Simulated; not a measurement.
# Timings for Ga16CN15: PBE, HSE06 and more

The system is a supercell of composition Ga16CN15. A run at the HSE06 level (32 atoms, 1×1×1 shifted k mesh) needed 66 s, on one NVIDIA H100 GPU and 2 threads of an AMD EPYC 7R13 (Zen 3), building on an earlier run.

Cell: 32 atoms, edges of 6.437, 6.437 and 10.487 Å, angles of 90°, 90° and 120°, 11.76 Å³ per atom. Single points with forces, run with an electronic-structure code. Settings: a 1×1×1 shifted k mesh; spin-polarised; total moment held. Each run used one NVIDIA H100 GPU and 2 threads of an AMD EPYC 7R13 (Zen 3).
- PBE (plane waves to 550 eV with PAW (an earlier set)): 17 s; gap 0.33 eV, largest force 0.034 eV/Å, net moment 1.00 μB
- r²SCAN (plane waves to 500 eV with PAW (an earlier set)): 15 s; gap 0.65 eV, largest force 0.319 eV/Å, net moment 1.00 μB
- HSE06 (plane waves to 420 eV with PAW (an earlier set); started from an earlier run; also populations, field gradients and analysis of states): 66 s; gap 1.39 eV, largest force 0.600 eV/Å, net moment 1.00 μB

No ratio to PBE is drawn for r²SCAN or HSE06, since the runs differ in settings. At one k point in this cell, the results of HSE06 may be off.

Each time is the wall time of a single run on a shared host, where other jobs can slow it. Other jobs may have used the GPU too. The program was a development build of December 2026, and later builds may differ in speed. With spin, its times can include a search for a lower state. Gaps lie between the cell's highest filled and lowest empty level on the k mesh. The 1×1×1 mesh is coarse, and a denser one would cost more. Results belong to these settings; their convergence is not shown here.
